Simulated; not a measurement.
# Timings for RbMgH3: PBE and r²SCAN

The system is a periodic cell of composition RbMgH3. A run at the r²SCAN level (30 atoms, 6×6×2 k mesh) took 57 s, on 1 thread of an Intel Xeon 6975P-C (Granite Rapids). Every run below took under a minute.

Cell: 30 atoms, space group P6_3/mmc, edges of 5.887, 5.887 and 14.284 Å, angles of 90°, 90° and 120°, 14.29 Å³ per atom. Single points with forces and stress, run with an electronic-structure code. Settings: no spin polarisation.

| Method | Basis | k mesh | Gap (eV) | Pressure (GPa) | Largest force (eV/Å) | Wall time | Hardware | Notes |
| --- | --- | --- | --- | --- | --- | --- | --- | --- |
| PBE | PAW, 420 eV | 3×3×2 | 2.68 | 0.7 | 0.046 | 14 s | 1 thread, Arm Neoverse V1 |  |
| r²SCAN | PAW, 500 eV | 6×6×2 | 3.26 | 0.0 | 0.004 | 57 s | 1 thread, Intel Xeon 6975P-C (Granite Rapids) | also populations and field gradients |

No ratio is drawn from the two times, since the runs differ in hardware and settings.

The r²SCAN run was launched with `dft run input.yaml --threads 1 --pin off --max-ram 2560MiB --backend cpu --events-out ev --progress --plain --runs-dir out`.

Times are wall-clock times, each measured once on a host shared with other jobs, which makes it rough. The times of the program are those of a development build of December 2026. Gaps are read on the k mesh, which can miss the band edges. The results hold for the settings shown, and need not be converged.
